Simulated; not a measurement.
# AlBSnH5O: results and run times by method

AlBSnH5O (SMILES [AlH2][O][BH][SnH2]) has 9 atoms, and is taken here as neutral and with spin multiplicity 2. A run at the r²SCAN-D4/def2-SVP level (97 basis functions) finished in 4.2 s, on 2 threads of an Arm Neoverse V2. Every run below took under ten seconds.

Neighbour distances include: B–Sn 2.38 Å, Al–O 1.68 Å, B–O 1.30 Å, Sn–H 1.76 to 1.78 Å. Single points, run with an electronic-structure code. Settings: unrestricted. Each one ran with 2 threads of an Arm Neoverse V2.

| Method | Basis | Energy (hartree) | Wall time | Notes |
| --- | --- | --- | --- | --- |
| r²SCAN-D4 | def2-SVP (97 functions) | −559.64906 | 4.2 s | no search from other starts; core potential |
| HF | STO-3G (51 functions) | −6303.46065 | 0.73 s |  |

No cost ratio is given, since the runs differ in settings.

The r²SCAN-D4/def2-SVP run was launched with `dft run input.yaml --threads 2 --pin off --max-ram 4350MiB --events-out events.jsonl --progress --plain --runs-dir runs`.

Times are wall-clock times, each measured once on a host shared with other jobs, which makes it rough. The program was a development build of December 2026, and later builds may differ in speed. Unless noted, its times include a search for a lower state from other starts. The results hold for the settings shown, and need not be converged.
